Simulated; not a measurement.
# Timings for C2H3BF: PBE, B3LYP and more

C2H3BF has 7 atoms, and is taken here with a charge of +1 and with spin multiplicity 1. A run at the B3LYP-D4/def2-TZVPP level (166 basis functions) needed 2.5 s, on 2 threads of an Arm Neoverse V2. Every run below took under a minute.

Neighbour distances: C–F 1.39 to 1.60 Å, B–C 1.45 Å, C–H 1.09 Å. Single points, run with an electronic-structure code. Settings: def2-TZVPP (166 functions). Hardware for each run: 2 threads of an Arm Neoverse V2.

| Method | Energy (hartree) | HOMO–LUMO gap (eV) | Wall time |
| --- | --- | --- | --- |
| PBE-D4 | −201.90010 | – | 2.0 s |
| r²SCAN-D4 | −202.02113 | – | 3.7 s |
| B3LYP-D4 | −202.14209 | – | 2.5 s |
| PBE0-D4 | −201.89268 | 2.37 | 2.4 s |
| ωB97M-V | −202.05248 | – | 17 s |

On like hardware and at like settings, r²SCAN-D4 took about 1.8 times as long as PBE-D4, and ωB97M-V about 8.3 times.

The B3LYP-D4 run was launched with `dft run in.yaml --threads 2 --pin off --events-out ev --progress --plain --max-ram 4352MiB`.

Each time is the wall time of a single run on a host shared with other jobs, which makes it rough. The program was a development build of December 2026, and later builds may differ in speed. Unless noted, its times include a search for a lower state from other starts. The results hold for the settings shown, and need not be converged.
